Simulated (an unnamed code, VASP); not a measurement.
Timings for GaB2As3: PBE and r²SCAN

The system is a crystal of composition GaB2As3. A run at the r²SCAN level (6 atoms, 10×10×10 k mesh) took 56 s in the unnamed code, on 4 threads of an AMD EPYC (Zen 3).

Cell: 6 atoms, space group I-4m2, edges of 8.178 Å, angles of 154.9°, 154.9° and 35.9°, 16.43 Å³ per atom. Single points with forces, stress and bands on a path, computed with the unnamed code. Settings: a 10×10×10 k mesh; no spin polarisation. Each one ran with 4 threads of an AMD EPYC (Zen 3).

Method  Basis        Gap (eV)  Pressure (GPa)  Largest force (eV/Å)  Wall time
PBE     PAW, 420 eV  0.52      2.4             0.223                 35 s
r²SCAN  PAW, 500 eV  0.75      0.0             0.001                 56 s

No ratio is drawn from the two times, since the runs differ in settings.

Starting cell: 6 atoms, space group I-4m2, edges of 8.184 Å, angles of 154.9°, 154.9° and 35.8°, 16.43 Å³ per atom. Relaxation of cell and atoms, run with VASP 6.6.1. Settings: plane waves to 550 eV with PAW (As, B, Ga_d); a 10×10×10 k mesh; no spin polarisation; r²SCAN. Result: relaxed volume 16.46 Å³/atom, gap 0.76 eV.

r²SCAN includes a first relaxation with PBE.

The r²SCAN (unnamed code) run was launched with:
    dft run input.yaml --threads 4 --pin off --max-ram 6451MiB --backend cpu --events-out ev --progress --plain --runs-dir out

Times are wall-clock times, each measured once on a shared host, where other jobs can slow it. The unnamed code was a development build of December 2026, and later builds may differ in speed. Gaps are read on the k mesh, which can miss the band edges. Results belong to these settings; their convergence is not shown here.
